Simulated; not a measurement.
# What PBE and r²SCAN cost for HfTe3

The system is a crystal of composition HfTe3. A relaxation of cell and atoms at the r²SCAN level (8 atoms, 6×10×4 k mesh) needed 5.5 min, on 4 threads of an Intel Xeon Platinum 8488C (Sapphire Rapids).

Starting cell: 8 atoms, space group P2_1/m, edges of 5.868, 3.832 and 9.985 Å, angles of 90°, 97.9° and 90°, 27.80 Å³ per atom. Relaxations of cell and atoms, computed with an electronic-structure code. Settings: a 6×10×4 k mesh; no spin polarisation. Hardware for each run: 4 threads of an Intel Xeon Platinum 8488C (Sapphire Rapids).

| Method | Basis | Relaxed volume (Å³/atom) | Gap (eV) | Wall time |
| --- | --- | --- | --- | --- |
| PBE | PAW, 420 eV | 30.71 | none | 5.9 min |
| PBEsol | PAW, 420 eV | 27.96 | none | 3.1 min |
| r²SCAN | PAW, 500 eV | 30.17 | none | 5.5 min |

No ratio to PBE is drawn for r²SCAN, since the runs differ in settings.

The r²SCAN run was launched with `dft run input.yaml --threads 4 --pin off --max-ram 10240MiB --backend cpu --events-out ev --progress --plain --runs-dir out`.

Each time is the wall time of a single run on a shared host, where other jobs can slow it. The times of the program are those of a development build of December 2026. Results belong to these settings; their convergence is not shown here.
